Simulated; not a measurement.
# What HF and r²SCAN cost for C2H10N2Si2

C2H10N2Si2 (SMILES CN1C[SiH2]N[SiH2]1) has 16 atoms, and is taken here as neutral and with spin multiplicity 1. A run at the r²SCAN-D4/def2-SVP level (142 basis functions) took 1.6 s, on 4 threads of an Arm Neoverse V2.

Neighbour distances include: Si–N 1.71 to 1.74 Å, Si–C 1.91 Å, C–N 1.43 to 1.45 Å, Si–H 1.47 Å. Single points, run with an electronic-structure code. Each one ran with 4 threads of an Arm Neoverse V2.

| Method | Basis | Energy (hartree) | Wall time | Notes |
| --- | --- | --- | --- | --- |
| r²SCAN-D4 | def2-SVP (142 functions) | −770.28385 | 1.6 s | no search from other starts |
| HF | STO-3G (48 functions) | −759.40132 | 0.16 s |  |

No ratio is drawn from the two times, since the runs differ in settings.

The r²SCAN-D4/def2-SVP run was launched with `dft run input.yaml --threads 4 --pin off --max-ram 7830MiB --events-out events.jsonl --progress --plain --runs-dir runs`.

Times are wall-clock times, each measured once on a host shared with other jobs, which makes it rough. The times of the program are those of a development build of December 2026. Unless noted, its times include a search for a lower state from other starts. Results belong to these settings; their convergence is not shown here.
